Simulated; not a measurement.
How long does r²SCAN take for SnSi2H2?

SnSi2H2 has 5 atoms, and is taken here as neutral and with spin multiplicity 1. A run at the r²SCAN-D4/def2-SVP level (72 basis functions) needed 3.6 s, on 1 thread of an Intel Xeon at 2.5 GHz (Skylake/Cascade Lake). Every run below took under ten seconds.

Neighbour distances: Sn–Si 2.49 Å, Si–Si 2.21 Å, Sn–H 1.83 Å, Si–H 1.50 Å. Single points, run with an electronic-structure code. Each one ran with 1 thread of an Intel Xeon at 2.5 GHz (Skylake/Cascade Lake).

Method     Basis                    Energy (hartree)  Wall time  Notes
r²SCAN-D4  def2-SVP (72 functions)  −794.22647        3.6 s      no search from other starts; core potential
HF         STO-3G (47 functions)    −6535.47034       3.6 s

No ratio is drawn from the two times, since the runs differ in settings.

The r²SCAN-D4/def2-SVP run was launched with:
    dft run input.yaml --threads 1 --pin off --max-ram 2610MiB --events-out events.jsonl --progress --plain --runs-dir runs

Each time is the wall time of a single run on a host shared with other jobs, which makes it rough. The times of the program are those of a development build of December 2026. Unless noted, its times include a search for a lower state from other starts. Results belong to these settings; their convergence is not shown here.
